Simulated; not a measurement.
# The cost of calculations on CH5MgSi

CH5MgSi has 8 atoms, and is taken here with a charge of +1 and with spin multiplicity 1. A run at the CCSD(T)/def2-TZVPP level (175 basis functions) finished in 38 s, on 2 threads of an Arm Neoverse V2. Every run below took under a minute.

Neighbour distances include: Si–C 1.74 Å, Mg–C 2.22 Å, Si–H 1.47 Å, Mg–H 1.67 Å. Single points, run with an electronic-structure code. Settings: def2-TZVPP (175 functions). Hardware for each run: 2 threads of an Arm Neoverse V2.

| Method | Energy (hartree) | Correlation energy (hartree) | HOMO–LUMO gap (eV) | Wall time | Notes |
| --- | --- | --- | --- | --- | --- |
| PBE-D4 | −530.07139 | – | – | 1.8 s |  |
| r²SCAN-D4 | −530.32367 | – | – | 4.1 s |  |
| B3LYP-D4 | −530.46263 | – | – | 2.2 s |  |
| PBE0-D4 | −530.12566 | – | 4.43 | 2.3 s |  |
| ωB97M-V | −530.34046 | – | – | 8.0 s |  |
| CCSD(T) | −529.60813 | −0.53946 | – | 38 s | 7 frozen orbitals |

At the same numerical settings on the same kind of machine, r²SCAN-D4 took about 2.3 times as long as PBE-D4, ωB97M-V about 4.4 times and CCSD(T) about 21 times.

The CCSD(T) run was launched with `dft run in.yaml --threads 2 --pin off --events-out ev --progress --plain --max-ram 4352MiB`.

Each time is the wall time of a single run on a host shared with other jobs, which makes it rough. The program was a development build of December 2026, and later builds may differ in speed. Unless noted, its times include a search for a lower state from other starts. The results hold for the settings shown, and need not be converged.
